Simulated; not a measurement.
# MgSiH at 12 levels of theory: results, times and hardware

MgSiH has 3 atoms, and is taken here with a charge of +1 and with spin multiplicity 1. A run at the full CI/6-31G level (28 basis functions) finished in 1.5 s, on 1 thread of an Arm Neoverse V2.

Neighbour distances: Mg–Si 2.61 Å, Mg–H 1.71 Å. Single points, computed with an electronic-structure code. Settings: 6-31G (28 functions). Each one ran with 1 thread of an Arm Neoverse V2.

| Method | Energy (hartree) | Correlation energy (hartree) | Wall time | Notes |
| --- | --- | --- | --- | --- |
| PBE | −489.45800 | – | 7.0 s | unrestricted |
| r²SCAN | −489.67012 | – | 20 s | unrestricted |
| HF | −488.73455 | – | 0.70 s | unrestricted |
| B3LYP | −489.77815 | – | 4.0 s | unrestricted |
| PBE0 | −489.50299 | – | 3.0 s | unrestricted |
| ωB97M-V | −489.70499 | – | 16 s | unrestricted |
| B2PLYP | −489.48322 | – | 2.8 s | 10 frozen orbitals; unrestricted |
| RPA@PBE | −488.83635 | −0.12029 | 8.5 s | 10 frozen orbitals; unrestricted |
| CCSD(T) | −488.79230 | −0.05775 | 2.3 s | 10 frozen orbitals; unrestricted |
| CCSDT(Q) | −488.79106 | −0.06736 | 0.69 s | 10 frozen orbitals |
| CCSDTQ | −488.79114 | −0.06743 | 1.7 s | 10 frozen orbitals |
| full CI | −488.79115 | – | 1.5 s | 10 frozen orbitals |

At the same numerical settings on the same kind of machine, full CI took about 0.88 times as long as CCSDTQ. A ratio under one can come from fewer iterations or a quieter host. ⟨S²⟩ of the unrestricted determinant reaches 0.74, against 0.00 for a pure spin state.

The full CI run was launched with `dft run in.yaml --threads 1 --pin off --events-out ev --progress --plain --max-ram 2393MiB`.

Each time is the wall time of a single run on a host shared with other jobs, which makes it rough. The times of the program are those of a development build of December 2026. Unless noted, its times include a search for a lower state from other starts. Results belong to these settings; their convergence is not shown here.
